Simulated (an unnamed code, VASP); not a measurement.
# How long does HSE06 take for PrPd3?

The system is a crystal of composition PrPd3. A run at the HSE06 level (4 atoms, 4×4×4 k mesh) took 87 min in VASP, with 4 MPI ranks on an Intel Xeon Platinum 8559C (Emerald Rapids).

Cell: 4 atoms, space group Pm-3m, edges of 4.165 Å, angles of 90°, 18.06 Å³ per atom. Single point with populations, run with VASP 6.6.1. Settings: plane waves to 520 eV with PAW (Pd, Pr); a 4×4×4 k mesh; spin-polarised. HSE06 took 87 min with 4 MPI ranks on an Intel Xeon Platinum 8559C (Emerald Rapids). Result: no gap, pressure 0.7 GPa, net moment 2.06 μB.

The time of HSE06 includes a first step with PBE, which took 23 s.

Starting cell: 4 atoms, space group Pm-3m, edges of 4.189 Å, angles of 90°, 18.37 Å³ per atom. Relaxation of cell and atoms, run with the unnamed code. Settings: plane waves to 660 eV with PAW (another set); a 12×12×12 k mesh; no spin polarisation; PBE. Result: relaxed volume 18.76 Å³/atom, no gap.

Each step of the HSE06 run was launched with `mpirun -np 4 vasp_std > vasp.out`.

Times are wall-clock times, each measured once on a host shared with other jobs, which makes it rough. The unnamed code was a development build of December 2026. Some runs may not have reached the lowest state. The results hold for the settings shown, and need not be converged.
